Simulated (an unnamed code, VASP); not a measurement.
# The cost of calculations on Ba2CaP2

The system is a crystal of composition Ba2CaP2. A relaxation of cell and atoms at the r²SCAN+rVV10 level (5 atoms, 6×6×6 k mesh) took 89 min in VASP, with 1 MPI rank on an Intel Xeon (Emerald Rapids).

Starting cell: 5 atoms, space group I4/mmm, edges of 6.549 Å, angles of 128.7°, 128.7° and 75.5°, 33.29 Å³ per atom. Relaxation of cell and atoms, run with VASP 6.6.1. Settings: plane waves to 550 eV with PAW (Ba_sv, Ca_sv, P); a 6×6×6 k mesh; no spin polarisation. r²SCAN+rVV10 took 89 min with 1 MPI rank on an Intel Xeon (Emerald Rapids). Result: relaxed volume 35.07 Å³/atom, no gap.

The time of r²SCAN+rVV10 includes a first relaxation with PBE, which took 13 min.

Starting cell: 5 atoms, space group I4/mmm, edges of 8.321 Å, angles of 147.2°, 147.2° and 47.1°, 33.69 Å³ per atom. Relaxation of cell and atoms, computed with the unnamed code. Settings: plane waves to 420 eV with PAW; a 6×6×6 k mesh; no spin polarisation; PBEsol. Result: relaxed volume 37.47 Å³/atom, no gap.

Each step of the r²SCAN+rVV10 run was launched with `mpirun -np 1 vasp_std > vasp.out`.

Times are wall-clock times, each measured once on a shared host, where other jobs can slow it. The unnamed code was a development build of December 2026. The results hold for the settings shown, and need not be converged.
